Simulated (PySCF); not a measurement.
# What PBE and PBE0 cost for C4H6N2

C4H6N2 (SMILES C=CN=CN=C) has 12 atoms, and is taken here as neutral and with spin multiplicity 1. An NMR calculation at the PBE0/pcSseg-1 level (132 basis functions) took 18 s in PySCF, on 1 thread of an Arm Neoverse N1.

Neighbour distances: C–N 1.25 to 1.37 Å, C–C 1.33 Å, C–H 1.08 to 1.09 Å. NMR calculations, computed with PySCF 2.14.0 (with in-house routines). Settings: pcSseg-1 (132 functions); density fitting. Hardware for each run: 1 thread of an Arm Neoverse N1.

| Method | Mean C shielding (ppm) | Mean H shielding (ppm) | HOMO–LUMO gap (eV) | Wall time | Notes |
| --- | --- | --- | --- | --- | --- |
| HCTH407 | 45.3 | 24.75 | 2.91 | 17 s | continuum solvent, chloroform; also field gradients and a triplet excitation |
| PBE | 41.7 | 24.74 | 2.70 | 23 s |  |
| PBE0 | 43.0 | 24.77 | 4.83 | 18 s | also field gradients and a triplet excitation |

No ratio to PBE is drawn for PBE0, since the runs differ in settings.

Each time is the wall time of a single run on a shared host, where other jobs can slow it. Results belong to these settings; their convergence is not shown here.
